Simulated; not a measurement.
# C2H5CaClSi: results and run times by method

C2H5CaClSi has 10 atoms, and is taken here as neutral and with spin multiplicity 1. A run at the CCSD(T)/def2-SVP level (113 basis functions) finished in 11 s, on 2 threads of an Arm Neoverse V2. Every run below took under a minute.

Neighbour distances include: Ca–Cl 2.44 Å, Ca–Si 2.89 Å, Ca–C 2.69 to 2.75 Å, Si–C 1.90 Å. Single points, computed with an electronic-structure code. Each run used 2 threads of an Arm Neoverse V2.

| Method | Basis | Energy (hartree) | Correlation energy (hartree) | HOMO–LUMO gap (eV) | Dipole (D) | Wall time | Notes |
| --- | --- | --- | --- | --- | --- | --- | --- |
| PBE0 | def2-TZVPD (244 functions) | −1506.06196 | – | 3.80 | 2.67 | 10 s | also forces |
| MP2 | def2-TZVPP (252 functions) | −1504.79875 | −0.85029 | – | – | 7.5 s | 17 frozen orbitals |
| CCSD(T) | def2-SVP (113 functions) | −1504.22900 | −0.70605 | – | – | 11 s | 17 frozen orbitals |

No ratio to PBE0/def2-TZVPD is drawn for MP2/def2-TZVPP or CCSD(T)/def2-SVP, since the runs differ in settings.

The CCSD(T)/def2-SVP run was launched with `dft run input.yaml --threads 2 --pin off --max-ram 4350MiB --events-out events.jsonl --progress --plain --runs-dir runs`.

Times are wall-clock times, each measured once on a shared host, where other jobs can slow it. The program was a development build of December 2026, and later builds may differ in speed. Unless noted, its times include a search for a lower state from other starts. Results belong to these settings; their convergence is not shown here.
